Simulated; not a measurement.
# What PBE and PBE0 cost for B2H4Cl2

B2H4Cl2 has 8 atoms, and is taken here as neutral and with spin multiplicity 3, which need not be its ground state. A run at the PBE0-D4/def2-TZVP level (160 basis functions) took 29 s, on 4 threads of an Intel Xeon at 2.5 GHz. Every run below took under a minute.

Neighbour distances: B–Cl 1.77 Å, B–B 1.78 Å, B–H 1.20 to 1.33 Å. Single points, computed with an electronic-structure code. Settings: def2-TZVP (160 functions); unrestricted; no search from other starts. Each one ran with 4 threads of an Intel Xeon at 2.5 GHz.

| Method | Energy (hartree) | Wall time | Notes |
| --- | --- | --- | --- |
| PBE-D4 | −971.95059 | 14 s | started from an earlier run |
| r²SCAN-D4 | −972.30962 | 23 s | started from an earlier run |
| PBE0-D4 | −972.02001 | 29 s |  |

No ratio to PBE-D4 is drawn for r²SCAN-D4 or PBE0-D4, because of different settings or a start from an earlier run.

The PBE0-D4 run was launched with `dft run in.yaml --threads 4 --pin off --events-out ev --progress --plain --max-ram 3916MiB`.

Times are wall-clock times, each measured once on a host shared with other jobs, which makes it rough. The program was a development build of December 2026, and later builds may differ in speed. Results belong to these settings; their convergence is not shown here.
